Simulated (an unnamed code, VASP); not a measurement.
# Al2SbP3 at 2 levels of theory: results, times and hardware

The system is a crystal of composition Al2SbP3. A relaxation of cell and atoms at the r²SCAN+rVV10 level (6 atoms, 6×6×6 k mesh) took 1.9 h in VASP, with 1 MPI rank on an Intel Xeon (Emerald Rapids).

Starting cell: 6 atoms, space group Cm, edges of 5.258, 5.258 and 6.018 Å, angles of 120.8°, 120.8° and 54.2°, 18.40 Å³ per atom. Relaxation of cell and atoms, run with VASP 6.6.1. Settings: plane waves to 550 eV with PAW (Al, P, Sb); a 6×6×6 k mesh; no spin polarisation. r²SCAN+rVV10 took 1.9 h with 1 MPI rank on an Intel Xeon (Emerald Rapids). Result: relaxed volume 19.04 Å³/atom, no gap.

The time of r²SCAN+rVV10 includes a first relaxation with PBE, which took 13 min.

Starting cell: 6 atoms, space group P1, edges of 5.309, 5.312 and 6.164 Å, angles of 121.3°, 120.8° and 53.4°, 18.99 Å³ per atom. Relaxation of cell and atoms, run with the unnamed code. Settings: plane waves to 420 eV with PAW; a 4×4×4 k mesh; no spin polarisation; PBEsol. Result: relaxed volume 18.57 Å³/atom, no gap.

Each step of the r²SCAN+rVV10 run was launched with `mpirun -np 1 vasp_std > vasp.out`.

Each time is the wall time of a single run on a shared host, where other jobs can slow it. The unnamed code was a development build of December 2026. Results belong to these settings; their convergence is not shown here.
